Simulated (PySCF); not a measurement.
How long does PBE0 take for C3H11GaOS?

C3H11GaOS has 17 atoms, and is taken here as neutral and with spin multiplicity 1. An NMR calculation at the PBE0/pcSseg-1 level (188 basis functions) took 27 s in PySCF, on 1 thread of an Arm Neoverse V1. Every run below took under a minute.

Neighbour distances include: Ga–O 2.15 Å, C–S 1.80 to 1.81 Å, C–O 1.41 to 1.42 Å, Ga–H 1.54 to 1.56 Å. NMR calculations, run with PySCF 2.14.0 (with in-house routines). Settings: density fitting. Each one ran with 1 thread of an Arm Neoverse V1.

Method    Basis                         Mean C shielding (ppm)  Mean H shielding (ppm)  HOMO–LUMO gap (eV)  Wall time  Notes
PW91      6-31G* (128 functions)        138.7                   28.44                   4.89                15 s       continuum solvent, methanol
PBE0      pcSseg-1 (188 functions)      130.8                   28.00                   6.95                27 s       also field gradients
mPW1PW91  ANO-RCC-VDZP (156 functions)  135.4                   28.16                   6.54                46 s       also field gradients

No ratio to PW91/6-31G* is drawn for PBE0/pcSseg-1 or mPW1PW91/ANO-RCC-VDZP, since the runs differ in settings.

Each time is the wall time of a single run on a shared host, where other jobs can slow it. The results hold for the settings shown, and need not be converged.
